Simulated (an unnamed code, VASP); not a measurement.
# Timings for Ba2MgS3: r²SCAN

The system is a crystal of composition Ba2MgS3. A relaxation of cell and atoms at the r²SCAN+rVV10 level (6 atoms, 6×6×4 k mesh) needed 5.7 min in the unnamed code, on 2 threads of an Arm Neoverse V1.

Starting cell: 6 atoms, space group Cm, edges of 6.313, 6.313 and 7.519 Å, angles of 115.4°, 115.4° and 37.4°, 27.05 Å³ per atom. Relaxation of cell and atoms, run with the unnamed code. Settings: plane waves to 500 eV with PAW; a 6×6×4 k mesh; no spin polarisation. r²SCAN+rVV10 took 5.7 min on 2 threads of an Arm Neoverse V1. Result: relaxed volume 27.79 Å³/atom, gap 2.43 eV.

The cell is the same as at the start above. Single point with forces and stress, computed with VASP 6.6.1. Settings: plane waves to 600 eV with PAW (Ba_sv, Mg, S); a 6×6×4 k mesh; no spin polarisation; PBEsol. Result: gap 1.90 eV, pressure 0.7 GPa, largest force 0.088 eV/Å.

The r²SCAN+rVV10 run was launched with `dft run input.yaml --threads 2 --pin off --max-ram 2211MiB --backend cpu --events-out ev --progress --plain --runs-dir out`.

Times are wall-clock times, each measured once on a host shared with other jobs, which makes it rough. The unnamed code was a development build of December 2026, and later builds may differ in speed. Gaps are read on the k mesh, which can miss the band edges. The results hold for the settings shown, and need not be converged.
